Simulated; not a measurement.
# C4H8OSi2 at 3 levels of theory: results, times and hardware

C4H8OSi2 (SMILES O[Si]1([SiH3])C=CC=C1) has 15 atoms, and is taken here as neutral and with spin multiplicity 1. A run at the CCSD(T)/def2-SVP level (146 basis functions) finished in 58 s, on 2 threads of an Arm Neoverse V1. Every run below took under a minute.

Neighbour distances include: Si–Si 2.34 Å, Si–O 1.68 Å, Si–C 1.88 Å, C–C 1.35 to 1.49 Å. Single points, computed with an electronic-structure code. Each run used 2 threads of an Arm Neoverse V1.
- MP2 (def2-TZVPP, 351 functions; 15 frozen orbitals): 24 s; energy −810.09553 hartree, correlation energy −1.11123 hartree
- CCSD(T) (def2-SVP, 146 functions; 15 frozen orbitals): 58 s; energy −809.50736 hartree, correlation energy −1.00019 hartree

No ratio is drawn from the two times, since the runs differ in settings.

Another geometry was used too. Neighbour distances include: Si–Si 2.30 Å, Si–O 1.64 Å, Si–C 1.90 Å, C–C 1.34 to 1.46 Å. Single point, computed with an electronic-structure code. Settings: def2-SVP (146 functions); no search from other starts. r²SCAN-D4 took 5.1 s on 2 threads of an Arm Neoverse V1. Result: energy −810.90658 hartree, HOMO–LUMO gap 3.28 eV.

The CCSD(T)/def2-SVP run was launched with `dft run input.yaml --threads 2 --pin off --max-ram 5220MiB --events-out events.jsonl --progress --plain --runs-dir runs`.

Times are wall-clock times, each measured once on a shared host, where other jobs can slow it. The program was a development build of December 2026, and later builds may differ in speed. Unless noted, its times include a search for a lower state from other starts. Results belong to these settings; their convergence is not shown here.
